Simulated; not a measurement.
# Timings for LiAsH2: PBE, CCSD(T) and more

LiAsH2 has 4 atoms, and is taken here as neutral and with spin multiplicity 1. A run at the CCSD(T)/def2-QZVPP level (184 basis functions) needed 18 s, on 1 thread of an Arm Neoverse V2.

Neighbour distances: As–H 1.52 to 1.53 Å. No bond of normal length joins AsH2 and Li, which come within 3.37 Å. Single points, run with an electronic-structure code. Settings: def2-QZVPP (184 functions). Each one ran with 1 thread of an Arm Neoverse V2.

| Method | Energy (hartree) | Correlation energy (hartree) | Wall time | Notes |
| --- | --- | --- | --- | --- |
| BLYP | −2244.63514 | – | 42 s | unrestricted |
| PBE | −2244.22487 | – | 38 s | unrestricted |
| B97M-V | −2244.19629 | – | 1.8 min | unrestricted |
| r²SCAN | −2244.56930 | – | 89 s | unrestricted |
| HF | −2242.81681 | – | 28 s | unrestricted |
| B3LYP | −2244.64000 | – | 41 s | unrestricted |
| PBE0 | −2244.28791 | – | 36 s | unrestricted |
| ωB97M-V | −2244.43500 | – | 63 s | unrestricted |
| B2PLYP | −2244.14649 | – | 89 s | 15 frozen orbitals; unrestricted |
| CCSD(T) | −2242.99656 | −0.20204 | 18 s | 15 frozen orbitals |

No ratio to PBE is drawn for the higher levels, because of different settings or searches for a lower state. ⟨S²⟩ of the unrestricted determinant reaches 1.02, against 0.00 for a pure spin state.

The CCSD(T) run was launched with `dft run in.yaml --threads 1 --pin off --events-out ev --progress --plain --max-ram 2393MiB`.

Each time is the wall time of a single run on a shared host, where other jobs can slow it. The program was a development build of December 2026, and later builds may differ in speed. Unless noted, its times include a search for a lower state from other starts. Results belong to these settings; their convergence is not shown here.
